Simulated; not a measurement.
# The cost of calculations on AlSbNH5O

AlSbNH5O has 9 atoms, and is taken here as neutral and with spin multiplicity 1. A run at the r²SCAN-D4/def2-SVP level (97 basis functions) finished in 1.9 s, on 2 threads of an Intel Xeon Platinum 8259CL (Cascade Lake). Every run below took under ten seconds.

Neighbour distances include: Al–Sb 3.07 Å, Sb–N 1.87 Å, Al–O 1.71 Å, Al–N 1.92 Å. Single points, computed with an electronic-structure code. Each run used 2 threads of an Intel Xeon Platinum 8259CL (Cascade Lake).
- r²SCAN-D4 (def2-SVP, 97 functions; no search from other starts; core potential): 1.9 s; energy −615.48945 hartree, HOMO–LUMO gap 1.75 eV
- HF (STO-3G, 51 functions): 0.62 s; energy −6620.81954 hartree

No ratio is drawn from the two times, since the runs differ in settings.

The r²SCAN-D4/def2-SVP run was launched with `dft run input.yaml --threads 2 --pin off --max-ram 4350MiB --events-out events.jsonl --progress --plain --runs-dir runs`.

Times are wall-clock times, each measured once on a shared host, where other jobs can slow it. The program was a development build of December 2026, and later builds may differ in speed. Unless noted, its times include a search for a lower state from other starts. The results hold for the settings shown, and need not be converged.
